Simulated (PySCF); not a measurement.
# Timings for C2H4: HF, CCSD(T) and more

C2H4 (SMILES [CH]C) has 6 atoms, and is taken here as neutral and with spin multiplicity 3, which need not be its ground state. A run at the CCSD(T)/ma-def2-TZVP level (94 basis functions) finished in 75 s in PySCF, on 1 thread of an Intel Xeon Platinum 8259CL (Cascade Lake).

Neighbour distances: C–C 1.46 Å, C–H 1.09 to 1.11 Å. Single points, computed with PySCF 2.14.0 (with in-house routines). Settings: ma-def2-TZVP (94 functions); unrestricted. Hardware for each run: 1 thread of an Intel Xeon Platinum 8259CL (Cascade Lake).

| Method | Energy (hartree) | Correlation energy (hartree) | Dipole (D) | Wall time | Notes |
| --- | --- | --- | --- | --- | --- |
| HF | −77.99205 | – | 0.73 | 0.64 s | density fitting |
| PBE0-D3(BJ) | −78.40661 | – | 0.94 | 4.4 s | density fitting; also fields on a grid |
| MP2 | −78.27136 | −0.27930 | – | 2.4 s | 2 frozen orbitals |
| CCSD(T) | −78.31428 | −0.32222 | – | 75 s | 2 frozen orbitals |

No ratio to HF is drawn for PBE0-D3(BJ), MP2 or CCSD(T), since the runs differ in settings. MP2 gives 87 % of the correlation energy of CCSD(T).

Each time is the wall time of a single run on a shared host, where other jobs can slow it. Results belong to these settings; their convergence is not shown here.
